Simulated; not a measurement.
# Timings for In2BiP: PBE, HSE06 and more

The system is a crystal of composition In2BiP. A run at the HSE06 level (8 atoms, 4×4×4 k mesh) finished in 4.1 min, on one NVIDIA H100 GPU and 2 threads of an AMD EPYC 7R13 (Zen 3).

Cell: 8 atoms, space group I-42d, edges of 7.693 Å, angles of 131.3°, 131.3° and 71.3°, 31.42 Å³ per atom. Single points with forces, stress and bands on a path, computed with an electronic-structure code. Settings: no spin polarisation.
- PBE (plane waves to 420 eV with PAW; 6×6×6 mesh): 34 s on 2 threads of an AMD EPYC 7R13 (Zen 3); gap 0.14 eV, pressure 1.6 GPa, largest force 0.054 eV/Å
- r²SCAN (plane waves to 500 eV with PAW; 6×6×6 mesh): 32 s on 2 threads of an AMD EPYC 7R13 (Zen 3); gap 0.14 eV, pressure 0.0 GPa, largest force 0.000 eV/Å
- HSE06 (plane waves to 420 eV with PAW; 4×4×4 mesh): 4.1 min on one NVIDIA H100 GPU and 2 threads of an AMD EPYC 7R13 (Zen 3); gap 0.20 eV, pressure −0.2 GPa, largest force 0.025 eV/Å

No ratio to PBE is drawn for r²SCAN or HSE06, since the runs differ in hardware or settings.

Starting cell: 8 atoms, space group I-42d, edges of 7.773 Å, angles of 131.2°, 131.2° and 71.5°, 32.52 Å³ per atom. Relaxation of cell and atoms, computed with an electronic-structure code. Settings: plane waves to 500 eV with PAW; a 6×6×6 k mesh; no spin polarisation. r²SCAN took 1.8 min on 2 threads of an AMD EPYC 7R13 (Zen 3). Result: relaxed volume 31.42 Å³/atom, gap 0.14 eV.

The r²SCAN (relaxation) run was launched with `dft run input.yaml --threads 2 --pin off --max-ram 20275MiB --backend cpu --events-out ev --progress --plain --runs-dir out`.

Times are wall-clock times, each measured once on a host shared with other jobs, which makes it rough. Other jobs may have used the GPU too. The program was a development build of December 2026, and later builds may differ in speed. Gaps are read on the k mesh, which can miss the band edges. The results hold for the settings shown, and need not be converged.
